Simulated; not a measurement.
# Timings for Nb9: PBE and r²SCAN

The system is a slab of composition Nb9. A run at the r²SCAN level (9 atoms, 10×10×1 k mesh) finished in 29 s, on 4 threads of an Intel Xeon at 2.7 GHz.

Starting cell: 9 atoms, edges of 3.309, 3.309 and 29.236 Å, angles of 90°. Relaxation of the atoms, computed with an electronic-structure code. Settings: plane waves to 420 eV with PAW; a 10×10×1 k mesh; no spin polarisation. PBE took 58 s on 4 threads of an Intel Xeon at 2.7 GHz. Result: no gap.

Another structure of this composition: 9 atoms, edges of 3.302, 3.302 and 29.208 Å, angles of 90°. Single point with forces, run with an electronic-structure code. Settings: plane waves to 500 eV with PAW; a 10×10×1 k mesh; no spin polarisation. r²SCAN took 29 s on 4 threads of an Intel Xeon at 2.7 GHz. Result: no gap, largest force 1.252 eV/Å.

The forces show that the atoms are well away from equilibrium.

The r²SCAN run was launched with `dft run input.yaml --threads 4 --pin off --max-ram 10240MiB --backend cpu --events-out ev --progress --plain --runs-dir out`.

Each time is the wall time of a single run on a host shared with other jobs, which makes it rough. The times of the program are those of a development build of December 2026. Results belong to these settings; their convergence is not shown here.
